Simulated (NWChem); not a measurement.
# What SVWN5 and PBE0 cost for SiPH3F2

SiPH3F2 (SMILES FP(F)[SiH3]) has 7 atoms, and is taken here as neutral and with spin multiplicity 1. A run at the PBE0/def2-SVP level (79 basis functions) needed 21 s in NWChem, on 1 thread of an Intel Xeon 6975P-C (Granite Rapids). Every run below took under five minutes.

Neighbour distances: Si–P 2.30 Å, P–F 1.63 Å, Si–H 1.46 Å. Single points with forces, run with NWChem 7.3.0.

| Method | Basis | Energy (hartree) | HOMO–LUMO gap (eV) | Dipole (D) | Wall time | Hardware | Notes |
| --- | --- | --- | --- | --- | --- | --- | --- |
| SVWN5 | pcseg-2 (170 functions) | −828.81364 | 3.90 | 2.01 | 85 s | 1 thread, Intel Xeon 6975P-C (Granite Rapids) |  |
| HF | def2-SVP (79 functions) | −829.95616 | – | – | 9.3 s | 1 thread, Intel Xeon 6975P-C (Granite Rapids) |  |
| B3LYP | 6-31G* (74 functions) | −832.35787 | 5.90 | 1.91 | 34 s | 1 thread, Intel Xeon Platinum 8259CL (Cascade Lake) | Cartesian functions |
| PBE0 | def2-SVP (79 functions) | −831.55739 | 6.42 | 2.05 | 21 s | 1 thread, Intel Xeon 6975P-C (Granite Rapids) |  |

No ratio to SVWN5/pcseg-2 is drawn for B3LYP/6-31G* or PBE0/def2-SVP, since the runs differ in hardware or settings.

The PBE0/def2-SVP run was launched with `nwchem a.nw > a.out`.

Each time is the wall time of a single run on a host shared with other jobs, which makes it rough. The results hold for the settings shown, and need not be converged.
